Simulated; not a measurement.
# How long does r²SCAN take for BH5SO3?

BH5SO3 has 10 atoms, and is taken here as neutral and with spin multiplicity 1. A run at the r²SCAN-D4/def2-SVP level (99 basis functions) needed 1.4 s, on 2 threads of an Arm Neoverse V2.

Neighbour distances include: S–O 1.50 to 2.14 Å, B–O 1.52 to 1.57 Å, S–H 1.43 Å, O–H 0.96 Å. Single points, run with an electronic-structure code. Hardware for each run: 2 threads of an Arm Neoverse V2.

| Method | Basis | Energy (hartree) | HOMO–LUMO gap (eV) | Wall time | Notes |
| --- | --- | --- | --- | --- | --- |
| r²SCAN-D4 | def2-SVP (99 functions) | −651.19316 | 5.03 | 1.4 s | no search from other starts |
| HF | STO-3G (34 functions) | −641.83340 | – | 0.14 s |  |

No cost ratio is given, since the runs differ in settings.

The r²SCAN-D4/def2-SVP run was launched with `dft run input.yaml --threads 2 --pin off --max-ram 5220MiB --events-out events.jsonl --progress --plain --runs-dir runs`.

Times are wall-clock times, each measured once on a host shared with other jobs, which makes it rough. The times of the program are those of a development build of December 2026. Unless noted, its times include a search for a lower state from other starts. The results hold for the settings shown, and need not be converged.
